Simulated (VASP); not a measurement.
# Timings for Sn3P2: PBE and r²SCAN

The system is a crystal of composition Sn3P2. A run at the r²SCAN level (5 atoms, 8×8×8 k mesh) finished in 28 min in VASP, with 4 MPI ranks on an Intel Xeon Platinum 8488C (Sapphire Rapids).

Cell: 5 atoms, space group R-3m, edges of 8.895 Å, angles of 26.3°, 24.42 Å³ per atom. Single points with forces and stress, computed with VASP 6.6.1. Settings: plane waves to 520 eV with PAW (P, Sn_d).

| Method | k mesh | Gap (eV) | Pressure (GPa) | Largest force (eV/Å) | Wall time | Hardware | Notes |
| --- | --- | --- | --- | --- | --- | --- | --- |
| PBE+SOC | 7×7×7 | – | −0.1 | 0.019 | 52 min | 8 MPI ranks, Intel Xeon Platinum 8488C (Sapphire Rapids) | noncollinear spin; also bands on a path and populations |
| r²SCAN | 8×8×8 | none | −1.4 | 0.055 | 28 min | 4 MPI ranks, Intel Xeon Platinum 8488C (Sapphire Rapids) | no spin polarisation |

No ratio is drawn from the two times, since the runs differ in hardware and settings.

The r²SCAN run was launched with `mpirun -np 4 vasp_std > vasp.out`.

Each time is the wall time of a single run on a shared host, where other jobs can slow it. Results belong to these settings; their convergence is not shown here.
